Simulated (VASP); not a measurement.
# Li2MnN at 3 levels of theory: results, times and hardware

The system is a crystal of composition Li2MnN. A run at the r²SCAN level (4 atoms, 8×8×6 k mesh) took 7.2 min in VASP, with 1 MPI rank on an Intel Xeon Platinum 8488C (Sapphire Rapids). Every run below took under ten minutes.

Cell: 4 atoms, space group P6/mmm, edges of 3.757, 3.757 and 3.809 Å, angles of 90°, 90° and 120°, 11.64 Å³ per atom. Single points with forces, stress and populations, run with VASP 6.6.1. Settings: plane waves to 750 eV with PAW (Li_sv, Mn_pv, N); a 6×6×4 k mesh; spin-polarised. Each run used 1 MPI rank on an Intel Xeon Platinum 8375C (Ice Lake).
- PBE: 80 s; no gap, pressure −2.6 GPa, net moment 3.48 μB
- PBEsol: 86 s; no gap, pressure −5.8 GPa, net moment 3.42 μB

Another cell: 4 atoms, space group P6/mmm, edges of 3.475, 3.475 and 4.379 Å, angles of 90°, 90° and 60°, 11.45 Å³ per atom. Single point with forces, stress and fields on a grid, computed with VASP 6.6.1. Settings: plane waves to 830 eV with PAW (Li_sv, Mn_pv, N); an 8×8×6 k mesh; no spin polarisation. r²SCAN took 7.2 min with 1 MPI rank on an Intel Xeon Platinum 8488C (Sapphire Rapids). Result: no gap, pressure −18.9 GPa.

The time of r²SCAN includes a first step with PBE, which took 2.3 min.

Each step of the r²SCAN run was launched with `mpirun -np 1 vasp_std > vasp.out`.

Times are wall-clock times, each measured once on a shared host, where other jobs can slow it. Results belong to these settings; their convergence is not shown here.
